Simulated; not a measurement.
# The cost of calculations on C3H10GeSi

C3H10GeSi (SMILES [SiH3][GeH]1[CH2]C[CH2]1) has 15 atoms, and is taken here as neutral and with spin multiplicity 1. A run at the CCSD(T)/def2-SVP level (142 basis functions) took 24 s, on 4 threads of an Arm Neoverse V1. Every run below took under a minute.

Neighbour distances include: Ge–Si 2.40 Å, Ge–C 2.01 Å, C–C 1.56 Å, Ge–H 1.55 Å. Single points, computed with an electronic-structure code. Each one ran with 4 threads of an Arm Neoverse V1.

| Method | Basis | Energy (hartree) | Correlation energy (hartree) | Wall time | Notes |
| --- | --- | --- | --- | --- | --- |
| MP2 | def2-TZVPP (323 functions) | −2484.65522 | −0.90772 | 11 s | 17 frozen orbitals |
| CCSD(T) | def2-SVP (142 functions) | −2484.10052 | −0.84839 | 24 s | 17 frozen orbitals |

No cost ratio is given, since the runs differ in settings.

Another geometry was used too. Neighbour distances include: Ge–Si 2.36 Å, Ge–C 2.01 Å, C–C 1.54 Å, Ge–H 1.54 Å. Single point, computed with an electronic-structure code. Settings: def2-SVP (142 functions); no search from other starts. r²SCAN-D4 took 2.6 s on 4 threads of an Arm Neoverse V1. Result: energy −2486.25504 hartree.

The CCSD(T)/def2-SVP run was launched with `dft run input.yaml --threads 4 --pin off --max-ram 7830MiB --events-out events.jsonl --progress --plain --runs-dir runs`.

Times are wall-clock times, each measured once on a shared host, where other jobs can slow it. The times of the program are those of a development build of December 2026. Unless noted, its times include a search for a lower state from other starts. Results belong to these settings; their convergence is not shown here.
